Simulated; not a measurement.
# The cost of calculations on Y3VP4

The system is a crystal of composition Y3VP4. A run at the r²SCAN level (8 atoms, 8×6×4 k mesh) finished in 5.4 min, on 1 thread of an Intel Xeon Platinum 8259CL (Cascade Lake). Every run below took under ten minutes.

Cell: 8 atoms, space group Pmmm, edges of 3.908, 5.527 and 7.703 Å, angles of 90°, 20.80 Å³ per atom. Single points with forces, stress and populations, computed with an electronic-structure code. Settings: spin-polarised. Hardware for each run: 1 thread of an Intel Xeon Platinum 8259CL (Cascade Lake).
- PBE (plane waves to 420 eV with PAW; 6×4×4 mesh): 61 s; no gap, pressure 0.0 GPa, largest force 0.012 eV/Å, net moment 1.75 μB
- r²SCAN (plane waves to 500 eV with PAW; 8×6×4 mesh): 5.4 min; no gap, pressure 1.3 GPa, largest force 0.171 eV/Å, net moment 1.97 μB

No ratio is drawn from the two times, since the runs differ in settings.

The r²SCAN run was launched with `dft run input.yaml --threads 1 --pin off --max-ram 2560MiB --backend cpu --events-out ev --progress --plain --runs-dir out`.

Times are wall-clock times, each measured once on a host shared with other jobs, which makes it rough. The program was a development build of December 2026, and later builds may differ in speed. With spin, its times can include a search for a lower state. Some runs may not have reached the lowest state. Results belong to these settings; their convergence is not shown here.
